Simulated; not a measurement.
# Li4H3 at 2 levels of theory: results, times and hardware

Li4H3 has 7 atoms, and is taken here with a charge of +1 and with spin multiplicity 1. A run at the PBE0-D4/def2-TZVP level (74 basis functions) took 0.35 s, on 4 threads of an Arm Neoverse V2, building on an earlier run. Every run below took under ten seconds.

Neighbour distances: Li–Li 2.46 Å, Li–H 1.80 to 1.83 Å. Single points, run with an electronic-structure code. Settings: def2-TZVP (74 functions); no search from other starts; started from an earlier run. Hardware for each run: 4 threads of an Arm Neoverse V2.
- PBE-D4: 0.35 s; energy −31.63271 hartree, HOMO–LUMO gap 4.64 eV
- PBE0-D4: 0.35 s; energy −31.65676 hartree, HOMO–LUMO gap 6.43 eV

No ratio is drawn from the two times, because of a start from an earlier run.

The PBE0-D4 run was launched with `dft run in.yaml --threads 4 --pin off --events-out ev --progress --plain --max-ram 3916MiB`.

Each time is the wall time of a single run on a shared host, where other jobs can slow it. The program was a development build of December 2026, and later builds may differ in speed. Results belong to these settings; their convergence is not shown here.
